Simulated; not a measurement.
# How long does r²SCAN take for C2H6AlO?

C2H6AlO (SMILES [CH2]C=[O+][AlH3-]) has 10 atoms, and is taken here as neutral and with spin multiplicity 2. A run at the r²SCAN-D4/def2-SVP level (90 basis functions) finished in 6.0 s, on 1 thread of an Arm Neoverse V1. Every run below took under ten seconds.

Neighbour distances include: Al–O 1.68 Å, C–O 1.31 Å, C–C 1.34 Å, Al–H 1.59 Å. Single points, computed with an electronic-structure code. Settings: unrestricted. Each one ran with 1 thread of an Arm Neoverse V1.
- r²SCAN-D4 (def2-SVP, 90 functions; no search from other starts): 6.0 s; energy −397.08378 hartree
- HF (STO-3G, 30 functions): 0.38 s; energy −391.06071 hartree

No cost ratio is given, since the runs differ in settings. ⟨S²⟩ of the unrestricted determinant reaches 1.03, against 0.75 for a pure spin state.

The r²SCAN-D4/def2-SVP run was launched with `dft run input.yaml --threads 1 --pin off --max-ram 2610MiB --events-out events.jsonl --progress --plain --runs-dir runs`.

Each time is the wall time of a single run on a shared host, where other jobs can slow it. The program was a development build of December 2026, and later builds may differ in speed. Unless noted, its times include a search for a lower state from other starts. The results hold for the settings shown, and need not be converged.
